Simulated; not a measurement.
# CH4AlClO2: results and run times by method

CH4AlClO2 (SMILES C[O][Al]([OH])[Cl]) has 9 atoms, and is taken here as neutral and with spin multiplicity 3, which need not be its ground state. A run at the B3LYP5/def2-mTZVP level (123 basis functions) needed 9.5 s, on 4 threads of an Intel Xeon at 2.6 GHz. Every run below took under a minute.

Neighbour distances include: Al–Cl 2.09 Å, Al–O 1.67 to 1.68 Å, C–O 1.40 Å, O–H 0.96 Å. Single point, run with an electronic-structure code. Settings: def2-mTZVP (123 functions); unrestricted; density fitting. B3LYP5 took 9.5 s on 4 threads of an Intel Xeon at 2.6 GHz. Result: energy −893.44593 hartree.

Another geometry was used too. Neighbour distances include: Al–Cl 2.14 Å, Al–O 1.58 to 1.81 Å, C–O 1.44 Å, O–H 0.86 Å. The geometry need not be a minimum. Single point, run with an electronic-structure code. Settings: cc-pVDZ (98 functions); restricted open-shell. ωB97X took 13 s on 4 threads of an Intel Xeon at 2.6 GHz. Result: energy −893.38021 hartree.

The B3LYP5/def2-mTZVP run was launched with `dft run in.yaml --threads 4 --pin off --events-out ev --progress --plain --max-ram 10444MiB`.

Each time is the wall time of a single run on a host shared with other jobs, which makes it rough. The program was a development build of December 2026, and later builds may differ in speed. Unless noted, its times include a search for a lower state from other starts. Results belong to these settings; their convergence is not shown here.
